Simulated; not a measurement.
# How long does r²SCAN take for RbLaS2?

The system is a crystal of composition RbLaS2. A relaxation of cell and atoms at the r²SCAN+rVV10 level (4 atoms, 6×6×6 k mesh) finished in 97 s, on 2 threads of an Arm Neoverse V2. Every run below took under ten minutes.

Starting cell: 4 atoms, space group R3m, edges of 8.756 Å, angles of 31.2°, 39.87 Å³ per atom. Relaxation of cell and atoms, run with an electronic-structure code. Settings: plane waves to 500 eV with PAW; a 6×6×6 k mesh; no spin polarisation. r²SCAN+rVV10 took 97 s on 2 threads of an Arm Neoverse V2. Result: relaxed volume 40.60 Å³/atom, gap 2.54 eV.

Starting cell: 8 atoms, space group P1, edges of 8.770, 17.794 and 8.748 Å, angles of 30.8°, 30.5° and 30.5°, 39.16 Å³ per atom. Relaxation of cell and atoms, run with an electronic-structure code. Further output: fields on a grid. Settings: plane waves to 420 eV with PAW; a 4×2×4 k mesh; no spin polarisation. PBEsol took 5.2 min on 2 threads of an Arm Neoverse V2. Result: relaxed volume 29.75 Å³/atom, gap 2.52 eV.

The r²SCAN+rVV10 run was launched with `dft run input.yaml --threads 2 --pin off --max-ram 2211MiB --backend cpu --events-out ev --progress --plain --runs-dir out`.

Each time is the wall time of a single run on a host shared with other jobs, which makes it rough. The times of the program are those of a development build of December 2026. Gaps are read on the k mesh, which can miss the band edges. Results belong to these settings; their convergence is not shown here.
